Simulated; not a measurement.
Timings for Na3Cl2: PBE, CCSD(T) and more

Na3Cl2 has 5 atoms, and is taken here with a charge of +1 and with spin multiplicity 1. A run at the CCSD(T)/def2-TZVPP level (180 basis functions) needed 57 s, on 4 threads of an Arm Neoverse V2, building on an earlier run. Every run below took under a minute.

Neighbour distances: Na–Cl 2.48 to 2.71 Å, Na–Na 3.46 Å. Single points, computed with an electronic-structure code. Settings: no search from other starts; started from an earlier run. Hardware for each run: 4 threads of an Arm Neoverse V2.

Method     Basis                       Energy (hartree)  Correlation energy (hartree)  HOMO–LUMO gap (eV)  Wall time  Notes
BLYP-D4    def2-TZVP (170 functions)   −1407.36478       –                             2.99                1.9 s
PBE-D4     def2-TZVP (170 functions)   −1406.63626       –                             3.30                2.0 s      also forces
r²SCAN-D4  def2-TZVP (170 functions)   −1407.22137       –                             4.46                3.4 s
PBE0-D4    def2-TZVP (170 functions)   −1406.75988       –                             5.25                2.0 s
ωB97M-V    def2-TZVP (170 functions)   −1407.27914       –                             8.26                7.0 s
ωB97X-V    def2-TZVP (170 functions)   −1407.12853       –                             9.03                4.9 s
MP2        def2-TZVP (170 functions)   −1405.56362       −0.88479                      –                   1.4 s      13 frozen orbitals
CCSD(T)    def2-TZVPP (180 functions)  −1405.64020       −0.96132                      –                   57 s       13 frozen orbitals

No ratio to PBE-D4/def2-TZVP is drawn for the higher levels, since the runs differ in settings.

The CCSD(T)/def2-TZVPP run was launched with:
    dft run in.yaml --threads 4 --pin off --events-out ev --progress --plain --max-ram 4787MiB

Each time is the wall time of a single run on a host shared with other jobs, which makes it rough. The times of the program are those of a development build of December 2026. The results hold for the settings shown, and need not be converged.
